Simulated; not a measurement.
# C2H6Ni: results and run times by method

C2H6Ni has 9 atoms, and is taken here as neutral and with spin multiplicity 1. A run at the RPA@PBE/def2-TZVP level (143 basis functions) took 2.8 s, on 2 threads of an Intel Xeon Platinum 8488C (Sapphire Rapids), building on an earlier run.

Neighbour distances: Ni–C 1.83 Å, C–H 1.09 to 1.11 Å. Single points, run with an electronic-structure code. Settings: def2-TZVP (143 functions); no search from other starts; started from an earlier run. Each one ran with 2 threads of an Intel Xeon Platinum 8488C (Sapphire Rapids).

| Method | Energy (hartree) | Correlation energy (hartree) | HOMO–LUMO gap (eV) | Wall time | Notes |
| --- | --- | --- | --- | --- | --- |
| PBE-D4 | −1587.81356 | – | 1.46 | 1.4 s |  |
| revPBE-D4 | −1588.06001 | – | 1.50 | 1.4 s |  |
| B97M-V | −1587.82235 | – | 1.81 | 5.0 s |  |
| r²SCAN-D4 | −1588.08512 | – | 1.82 | 2.3 s |  |
| HF | −1585.94691 | – | 10.94 | 2.3 s |  |
| HSE06-D4 | −1587.78301 | – | 3.73 | 1.9 s |  |
| PBE0-D4 | −1587.79279 | – | 4.52 | 1.9 s |  |
| ωB97M-V | −1587.98471 | – | 9.06 | 5.5 s |  |
| PBE-QIDH | −1587.58519 | – | – | 3.7 s | 7 frozen orbitals |
| RPA@PBE | −1587.38925 | −1.54881 | – | 2.8 s | 7 frozen orbitals |

No ratio to PBE-D4 is drawn for the higher levels, because of a start from an earlier run.

The RPA@PBE run was launched with `dft run in.yaml --threads 2 --pin off --events-out ev --progress --plain --max-ram 4352MiB`.

Each time is the wall time of a single run on a shared host, where other jobs can slow it. The program was a development build of December 2026, and later builds may differ in speed. The results hold for the settings shown, and need not be converged.
